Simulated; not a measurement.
# MoO3Br at 11 levels of theory: results, times and hardware

MoO3Br has 5 atoms, and is taken here with a charge of −1 and with spin multiplicity 1. A run at the CCSD(T)/def2-SVPD level (144 basis functions) needed 40 s, on 4 threads of an Arm Neoverse V2, building on an earlier run. Every run below took under a minute.

Neighbour distances: Mo–Br 2.52 Å, Mo–O 1.73 Å. Single points, computed with an electronic-structure code. Settings: no search from other starts. Each run used 4 threads of an Arm Neoverse V2.

| Method | Basis | Energy (hartree) | Correlation energy (hartree) | HOMO–LUMO gap (eV) | Wall time | Notes |
| --- | --- | --- | --- | --- | --- | --- |
| LDA | def2-TZVPD (217 functions) | −2863.21268 | – | 4.30 | 1.2 s | core potential; started from an earlier run |
| revPBE-D4 | def2-TZVPD (217 functions) | −2868.24781 | – | 4.31 | 2.2 s | core potential; started from an earlier run |
| B97M-V | def2-TZVPD (217 functions) | −2867.91677 | – | 4.81 | 8.5 s | core potential; started from an earlier run |
| r²SCAN-D4 | def2-TZVPD (217 functions) | −2868.37515 | – | 4.71 | 4.3 s | core potential; started from an earlier run |
| HF | STO-3G (60 functions) | −6702.25023 | – | 14.40 | 0.35 s |  |
| B3LYP-D4 | def2-TZVPD (217 functions) | −2868.49665 | – | 6.12 | 3.7 s | core potential; started from an earlier run |
| PBE0-D4 | def2-TZVPD (217 functions) | −2867.88412 | – | 6.62 | 3.3 s | core potential; started from an earlier run |
| ωB97M-V | def2-TZVPD (217 functions) | −2868.12689 | – | 9.65 | 9.5 s | core potential; started from an earlier run |
| MP2 | def2-TZVPD (217 functions) | −2866.38516 | −1.58094 | – | 3.3 s | 12 frozen orbitals; core potential; started from an earlier run |
| RPA@PBE | def2-TZVPD (217 functions) | −2866.86715 | −2.15728 | – | 5.0 s | 12 frozen orbitals; core potential; started from an earlier run |
| CCSD(T) | def2-SVPD (144 functions) | −2865.51129 | −1.31423 | – | 40 s | 12 frozen orbitals; core potential; started from an earlier run |

No ratio to LDA/def2-TZVPD is drawn for the higher levels, because of different settings or a start from an earlier run.

The CCSD(T)/def2-SVPD run was launched with `dft run in.yaml --threads 4 --pin off --events-out ev --progress --plain --max-ram 3916MiB`.

Each time is the wall time of a single run on a shared host, where other jobs can slow it. The times of the program are those of a development build of December 2026. The results hold for the settings shown, and need not be converged.
